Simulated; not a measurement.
# What PBE and PBE0 cost for C2H6Si

C2H6Si has 9 atoms, and is taken here as neutral and with spin multiplicity 3, which need not be its ground state. A run at the PBE0-D4/def2-TZVP level (135 basis functions) took 1.7 s, on 4 threads of an Arm Neoverse V1. Every run below took under ten seconds.

Neighbour distances: Si–C 1.87 Å, C–C 1.34 Å, Si–H 1.50 Å, C–H 1.09 to 1.10 Å. Single points, computed with an electronic-structure code. Settings: def2-TZVP (135 functions); unrestricted; no search from other starts. Each run used 4 threads of an Arm Neoverse V1.

| Method | Energy (hartree) | Wall time | Notes |
| --- | --- | --- | --- |
| PBE-D4 | −368.89625 | 1.4 s | started from an earlier run |
| r²SCAN-D4 | −369.09150 | 3.2 s | started from an earlier run |
| PBE0-D4 | −368.94470 | 1.7 s |  |

No ratio to PBE-D4 is drawn for r²SCAN-D4 or PBE0-D4, because of different settings or a start from an earlier run.

The PBE0-D4 run was launched with `dft run in.yaml --threads 4 --pin off --events-out ev --progress --plain --max-ram 3916MiB`.

Each time is the wall time of a single run on a host shared with other jobs, which makes it rough. The program was a development build of December 2026, and later builds may differ in speed. The results hold for the settings shown, and need not be converged.
